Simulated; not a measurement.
Timings for Na20: PBE, RPA@PBE and more

Na20 has 20 atoms, and is taken here with a charge of +1 and with spin multiplicity 2. A run at the RPA@PBE/def2-SVP level (300 basis functions) finished in 9.5 s, on one NVIDIA H100 GPU and 2 threads of an AMD EPYC 7R13 (Zen 3), building on an earlier run. Every run below took under a minute.

Neighbour distances: Na–Na 3.43 to 3.75 Å. Single points, run with an electronic-structure code. Settings: unrestricted; no search from other starts. Each one ran with one NVIDIA H100 GPU and 2 threads of an AMD EPYC 7R13 (Zen 3).

Method   Basis                      Energy (hartree)  Correlation energy (hartree)  Wall time  Notes
PBE      def2-SVP (300 functions)   −3242.38019       –                             19 s       started from an earlier run
r²SCAN   def2-TZVP (640 functions)  −3245.21174       –                             28 s       density fitting; started from an earlier run
HF       STO-3G (180 functions)     −3193.76516       –                             3.4 s
PBE0     def2-SVP (300 functions)   −3242.64812       –                             18 s       started from an earlier run
MP2      def2-SVP (300 functions)   −3236.05360       −0.18107                      8.5 s      20 frozen orbitals; started from an earlier run
RPA@PBE  def2-SVP (300 functions)   −3236.40973       −0.67602                      9.5 s      20 frozen orbitals; started from an earlier run

No ratio to PBE/def2-SVP is drawn for the higher levels, because of different settings or a start from an earlier run. ⟨S²⟩ of the unrestricted determinant reaches 8.61, against 0.75 for a pure spin state.

The RPA@PBE/def2-SVP run was launched with:
    dft run in.yaml --threads 2 --pin off --events-out ev --progress --plain --max-ram 22528MiB --backend cuda --devices 0, --max-vram 18GiB

Each time is the wall time of a single run on a host shared with other jobs, which makes it rough. Other jobs may have used the GPU too. The program was a development build of December 2026, and later builds may differ in speed. The results hold for the settings shown, and need not be converged.
